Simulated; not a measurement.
The cost of calculations on ZrPbO4

The system is a crystal of composition ZrPbO4. A run at the r²SCAN level (6 atoms, 10×10×8 k mesh) took 3.3 min, on 1 thread of an AMD EPYC (Zen 3). Every run below took under five minutes.

Cell: 6 atoms, space group P4/mmm, edges of 3.715, 3.715 and 5.273 Å, angles of 90°, 12.13 Å³ per atom. Single points with forces, stress, bands on a path, DOS, Bader charges and populations, run with an electronic-structure code. Settings: a 10×10×8 k mesh; no spin polarisation. Hardware for each run: 1 thread of an AMD EPYC (Zen 3).

Method  Basis        Gap (eV)  Pressure (GPa)  Largest force (eV/Å)  Wall time  Notes
PBE     PAW, 420 eV  none      0.0             0.000                 1.9 min
r²SCAN  PAW, 500 eV  none      −5.9            0.198                 3.3 min    also fields on a grid

No ratio is drawn from the two times, since the runs differ in settings.

The r²SCAN run was launched with:
    dft run input.yaml --threads 1 --pin off --max-ram 2560MiB --backend cpu --events-out ev --progress --plain --runs-dir out

Each time is the wall time of a single run on a shared host, where other jobs can slow it. The program was a development build of December 2026, and later builds may differ in speed. The results hold for the settings shown, and need not be converged.
